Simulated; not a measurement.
# Timings for CoSi31: PBE, HSE06 and more

The system is a supercell of composition CoSi31. A run at the HSE06 level (32 atoms, 1×1×1 shifted k mesh) finished in 28 s, on one NVIDIA H100 GPU and 2 threads of an AMD EPYC 7R13 (Zen 3), building on an earlier run. Every run below took under a minute.

Cell: 32 atoms, edges of 9.474 Å, angles of 109.5°, 20.46 Å³ per atom. Single points with forces, run with an electronic-structure code. Settings: a 1×1×1 shifted k mesh; spin-polarised; total moment held. Each one ran with one NVIDIA H100 GPU and 2 threads of an AMD EPYC 7R13 (Zen 3).

| Method | Basis | Gap (eV) | Largest force (eV/Å) | Net moment (μB) | Wall time | Notes |
| --- | --- | --- | --- | --- | --- | --- |
| PBE | PAW (an earlier set), 550 eV | 0.29 | 0.016 | 1.00 | 6.0 s |  |
| r²SCAN | PAW (an earlier set), 500 eV | 0.41 | 0.110 | 1.00 | 4.9 s |  |
| HSE06 | PAW (an earlier set), 420 eV | – | 0.598 | – | 28 s | started from an earlier run; also populations, field gradients and analysis of states |

No ratio to PBE is drawn for r²SCAN or HSE06, since the runs differ in settings. At one k point in this cell, the results of HSE06 may be off.

Each time is the wall time of a single run on a host shared with other jobs, which makes it rough. Other jobs may have used the GPU too. The times of the program are those of a development build of December 2026. With spin, its times can include a search for a lower state. Gaps lie between the cell's highest filled and lowest empty level on the k mesh. The 1×1×1 mesh is coarse, and a denser one would cost more. Some runs may not have reached the lowest state. The results hold for the settings shown, and need not be converged.
